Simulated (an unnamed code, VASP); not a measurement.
# The cost of calculations on CaSi15C16

The system is a supercell of composition CaSi15C16. A run at the HSE06 level (32 atoms, 1×1×1 shifted k mesh) took 5.4 min in VASP, with 1 MPI rank on an AMD EPYC (Zen 5).

Cell: 32 atoms, edges of 7.586 Å, angles of 109.5°, 10.50 Å³ per atom. Single points with forces and stress, computed with VASP 6.6.1. Settings: plane waves to 520 eV with PAW (C, Ca_sv, Si); a 1×1×1 shifted k mesh; no spin polarisation; symmetry off. Hardware for each run: 1 MPI rank on an AMD EPYC (Zen 5).
- PBE: 2.3 min; pressure 8.6 GPa, largest force 0.053 eV/Å
- HSE06 (PRECFOCK = Fast): 5.4 min; gap 0.67 eV, pressure 3.2 GPa, largest force 0.259 eV/Å

No cost ratio is given, since the runs differ in settings. The time of HSE06 includes a first step with PBE, which took 1.7 min.

The cell is the same as above. Single points with forces, computed with the unnamed code. Settings: a 1×1×1 shifted k mesh; no spin polarisation. Each run used 8 threads of an Arm Neoverse V2.
- PBE (plane waves to 550 eV with PAW (an earlier set)): gap 0.05 eV, largest force 0.094 eV/Å
- r²SCAN (plane waves to 500 eV with PAW (an earlier set)): gap 0.07 eV, largest force 0.169 eV/Å

Each step of the HSE06 run was launched with `mpirun -np 1 vasp_std > vasp.out`.

Times are wall-clock times, each measured once on a host shared with other jobs, which makes it rough. Gaps lie between the cell's highest filled and lowest empty level on the k mesh. The 1×1×1 mesh is coarse, and a denser one would cost more. The results hold for the settings shown, and need not be converged.
